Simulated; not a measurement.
Timings for C5H8CuFN2: LDA, CCSD(T) and more

C5H8CuFN2 (SMILES Cn1ccn(C)[c+]1[Cu-][F]) has 17 atoms, and is taken here as neutral and with spin multiplicity 1. A run at the CCSD(T)/def2-TZVPP level (424 basis functions) finished in 54 s, on one NVIDIA H100 GPU and 4 threads of an AMD EPYC 7R13 (Zen 3). Every run below took under a minute.

Neighbour distances include: Cu–F 1.77 Å, Cu–C 1.86 Å, C–N 1.35 to 1.44 Å, C–C 1.35 Å. Single points, run with an electronic-structure code. Each one ran with one NVIDIA H100 GPU and 4 threads of an AMD EPYC 7R13 (Zen 3).

Method     Basis                       Energy (hartree)  Correlation energy (hartree)  HOMO–LUMO gap (eV)  Dipole (D)  Wall time  Notes
LDA        def2-TZVPP (424 functions)  −2039.37233       –                             3.58                –           3.8 s
BLYP-D4    def2-TZVPP (424 functions)  −2045.43816       –                             3.57                –           4.3 s
B97M-V     def2-TZVPP (424 functions)  −2045.04157       –                             3.74                –           4.8 s
r²SCAN-D4  def2-TZVPP (424 functions)  −2045.20900       –                             3.75                9.36        4.7 s      also forces
HSE06-D4   def2-TZVPP (424 functions)  −2044.71363       –                             4.93                –           5.5 s
LC-ωPBE    def2-TZVPP (424 functions)  −2044.96339       –                             10.76               –           5.5 s
PBE0-D4    def2-TZVPP (424 functions)  −2044.73853       –                             5.72                –           3.3 s
PBE-QIDH   def2-TZVPP (424 functions)  −2044.41039       –                             –                   –           5.5 s      17 frozen orbitals
MP2        def2-QZVPP (796 functions)  −2043.66205       −2.16908                      –                   –           15 s       17 frozen orbitals
RPA@PBE    def2-TZVPP (424 functions)  −2044.28419       −2.98636                      –                   –           6.0 s      17 frozen orbitals
CCSD(T)    def2-TZVPP (424 functions)  −2043.50616       −2.07144                      –                   –           54 s       17 frozen orbitals

No ratio to LDA/def2-TZVPP is drawn for the higher levels, because of different settings or a GPU on a shared host.

The CCSD(T)/def2-TZVPP run was launched with:
    dft run in.yaml --threads 4 --pin off --events-out ev --progress --plain --max-ram 66560MiB --backend cuda --devices 0, --max-vram 37GiB

Times are wall-clock times, each measured once on a shared host, where other jobs can slow it. Other jobs may have used the GPU too. The times of the program are those of a development build of December 2026. Unless noted, its times include a search for a lower state from other starts. The results hold for the settings shown, and need not be converged.
